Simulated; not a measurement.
# Timings for C2H5O2: HF and r²SCAN

C2H5O2 (SMILES CO[CH]O) has 9 atoms, and is taken here as neutral and with spin multiplicity 2. A run at the r²SCAN-D4/def2-SVP level (81 basis functions) finished in 1.8 s, on 2 threads of an Arm Neoverse V1. Every run below took under ten seconds.

Neighbour distances: C–O 1.37 to 1.41 Å, O–H 0.96 Å, C–H 1.08 to 1.10 Å. Single points, computed with an electronic-structure code. Settings: unrestricted. Each run used 2 threads of an Arm Neoverse V1.
- r²SCAN-D4 (def2-SVP, 81 functions; no search from other starts): 1.8 s; energy −229.28806 hartree
- HF (STO-3G, 25 functions): 0.12 s; energy −225.33688 hartree

No ratio is drawn from the two times, since the runs differ in settings.

The r²SCAN-D4/def2-SVP run was launched with `dft run input.yaml --threads 2 --pin off --max-ram 4350MiB --events-out events.jsonl --progress --plain --runs-dir runs`.

Each time is the wall time of a single run on a host shared with other jobs, which makes it rough. The program was a development build of December 2026, and later builds may differ in speed. Unless noted, its times include a search for a lower state from other starts. Results belong to these settings; their convergence is not shown here.
